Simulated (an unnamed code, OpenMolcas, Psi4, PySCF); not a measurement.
# What PBE and CCSD(T) cost for CH2ClI

CH2ClI (SMILES ClCI) has 5 atoms, and is taken here as neutral and with spin multiplicity 3, which need not be its ground state. A run at the CCSD(T)/def2-SVPD level (98 basis functions) took 78 s in the unnamed code, on 1 thread of an Arm Neoverse V1.

Neighbour distances: C–I 2.14 Å, C–Cl 1.75 Å, C–H 1.08 Å. Single points, computed with the unnamed code. Settings: def2-SVPD (98 functions); unrestricted; core potential. Each one ran with 1 thread of an Arm Neoverse V1.

| Method | Energy (hartree) | Correlation energy (hartree) | Wall time | Notes |
| --- | --- | --- | --- | --- |
| BLYP | −796.79940 | – | 79 s |  |
| PBE | −796.62923 | – | 2.8 min |  |
| r²SCAN | −796.94196 | – | 3.2 min |  |
| HF | −794.85820 | – | 18 s |  |
| B3LYP | −796.98783 | – | 90 s |  |
| HSE06 | −796.68258 | – | 1.7 min |  |
| PBE0 | −796.69401 | – | 73 s |  |
| B2PLYP | −796.40727 | – | 46 s | 10 frozen orbitals |
| MP2 | −795.26537 | −0.40717 | 21 s | 10 frozen orbitals |
| RPA@PBE | −795.50288 | −0.69134 | 3.5 min | 10 frozen orbitals |
| CCSD(T) | −795.31409 | −0.45589 | 78 s | 10 frozen orbitals |

No ratio to PBE is drawn for the higher levels, because of different settings or searches for a lower state. MP2 gives 89 % of the correlation energy of CCSD(T).

The geometry is the same as above. Single points, computed with Psi4 1.11. Settings: def2-SVPD (98 functions); unrestricted; core potential.

| Method | Energy (hartree) | Correlation energy (hartree) | Dipole (D) | Notes |
| --- | --- | --- | --- | --- |
| PBE | −796.62923 | – | 1.25 |  |
| r²SCAN | −796.94164 | – | 1.51 |  |
| HF | −794.85820 | – | 1.89 | also forces |
| B3LYP | −796.98783 | – | 1.56 |  |
| DSD-PBEP86 | −795.96599 | – | – | 10 frozen orbitals; density fitting for correlation |
| MP2 | −795.26537 | −0.40717 | – | 10 frozen orbitals |
| MP3 | −795.29522 | −0.43703 | – | 10 frozen orbitals |
| CCSD | −795.30016 | −0.44196 | – | 10 frozen orbitals |

MP2 gives 92 % of the correlation energy of CCSD.

The geometry is the same as above. Single points, computed with PySCF 2.14.0. Settings: def2-SVPD (98 functions); unrestricted; core potential.

| Method | Energy (hartree) | Dipole (D) | Notes |
| --- | --- | --- | --- |
| PBE | −796.62923 | 1.25 |  |
| r²SCAN | −796.94196 | 1.51 |  |
| B3LYP | −796.98783 | 1.56 |  |
| B2PLYP | −796.40727 | – | 10 frozen orbitals |

The geometry is the same as above. Single points, run with OpenMolcas 26.06. Settings: def2-SVPD (98 functions); unrestricted; core potential. Each one ran with 1 thread of an Arm Neoverse V2.

| Method | Energy (hartree) | Dipole (D) |
| --- | --- | --- |
| PBE | −796.62785 | 1.70 |
| r²SCAN | −796.94195 | 1.51 |
| HF | −794.85820 | 1.89 |
| B3LYP | −796.98783 | 1.56 |

The CCSD(T) run was launched with `dft run input.yaml --threads 1 --pin off --max-ram 3480MiB --events-out events.jsonl --progress --plain --runs-dir runs`.

Times are wall-clock times, each measured once on a shared host, where other jobs can slow it. The times of the unnamed code are those of a development build of December 2026. Unless noted, its times include a search for a lower state from other starts. The results hold for the settings shown, and need not be converged.
